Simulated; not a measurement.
# C2H2FS: results and run times by method

C2H2FS (SMILES F[C][CH]S) has 6 atoms, and is taken here as neutral and with spin multiplicity 2. A run at the r²SCAN-D4/def2-SVP level (70 basis functions) took 7.2 s, on 1 thread of an AMD EPYC (Zen 3).

Neighbour distances include: C–S 1.82 Å, C–F 1.31 Å, C–C 1.29 Å, S–H 1.33 Å. Single points, run with an electronic-structure code. Settings: unrestricted. Each run used 1 thread of an AMD EPYC (Zen 3).
- r²SCAN-D4 (def2-SVP, 70 functions; no search from other starts): 7.2 s; energy −574.95426 hartree
- HF (STO-3G, 26 functions): 0.96 s; energy −567.07371 hartree

No ratio is drawn from the two times, since the runs differ in settings. ⟨S²⟩ of the unrestricted determinant reaches 1.03, against 0.75 for a pure spin state.

The r²SCAN-D4/def2-SVP run was launched with `dft run input.yaml --threads 1 --pin off --max-ram 2610MiB --events-out events.jsonl --progress --plain --runs-dir runs`.

Times are wall-clock times, each measured once on a host shared with other jobs, which makes it rough. The program was a development build of December 2026, and later builds may differ in speed. Unless noted, its times include a search for a lower state from other starts. The results hold for the settings shown, and need not be converged.
